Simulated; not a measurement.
# C2H7O2Y: results and run times by method

C2H7O2Y (SMILES C[O][Y]([CH3])[OH]) has 12 atoms, and is taken here as neutral and with spin multiplicity 1. A run at the CCSD(T)/def2-TZVPP level (278 basis functions) finished in 3.4 min, on 4 threads of an Intel Xeon Platinum 8581C (Emerald Rapids). Every run below took under five minutes.

Neighbour distances include: Y–O 2.02 Å, Y–C 2.38 Å, C–O 1.39 Å, O–H 0.95 Å. Single points, run with an electronic-structure code. Settings: core potential. Each run used 4 threads of an Intel Xeon Platinum 8581C (Emerald Rapids).

| Method | Basis | Energy (hartree) | Correlation energy (hartree) | HOMO–LUMO gap (eV) | Dipole (D) | Wall time | Notes |
| --- | --- | --- | --- | --- | --- | --- | --- |
| BLYP-D4 | def2-TZVPP (278 functions) | −269.32010 | – | 2.54 | – | 2.0 s |  |
| revPBE-D4 | def2-TZVPP (278 functions) | −269.38148 | – | 2.74 | – | 1.9 s |  |
| B97M-V | def2-TZVPP (278 functions) | −269.37192 | – | 3.13 | – | 7.0 s |  |
| r²SCAN-D4 | def2-TZVPP (278 functions) | −269.29800 | – | 3.38 | 2.36 | 3.7 s | also forces |
| HSE06-D4 | def2-TZVPP (278 functions) | −269.12276 | – | 3.94 | – | 2.6 s |  |
| PBE0-D4 | def2-TZVPP (278 functions) | −269.13655 | – | 4.70 | – | 2.3 s |  |
| r²SCAN0-D4 | def2-TZVPP (278 functions) | −269.23824 | – | 5.13 | – | 3.5 s |  |
| PBE-QIDH | def2-TZVPP (278 functions) | −269.04901 | – | – | – | 4.9 s | 4 frozen orbitals |
| MP2 | def2-QZVPP (519 functions) | −268.86838 | −1.21674 | – | – | 17 s | 4 frozen orbitals |
| RPA@PBE | def2-TZVPP (278 functions) | −269.31386 | −1.74187 | – | – | 6.5 s | 4 frozen orbitals |
| CCSD(T) | def2-TZVPP (278 functions) | −268.81416 | −1.17747 | – | – | 3.4 min | 4 frozen orbitals |

At the same numerical settings on the same kind of machine, PBE-QIDH/def2-TZVPP took about 2.5 times as long as BLYP-D4/def2-TZVPP, RPA@PBE/def2-TZVPP about 3.3 times and CCSD(T)/def2-TZVPP about 110 times. No ratio to BLYP-D4/def2-TZVPP is drawn for r²SCAN-D4/def2-TZVPP or MP2/def2-QZVPP, since the runs differ in settings.

The CCSD(T)/def2-TZVPP run was launched with `dft run in.yaml --threads 4 --pin off --events-out ev --progress --plain --max-ram 10444MiB`.

Each time is the wall time of a single run on a shared host, where other jobs can slow it. The times of the program are those of a development build of December 2026. Unless noted, its times include a search for a lower state from other starts. Results belong to these settings; their convergence is not shown here.
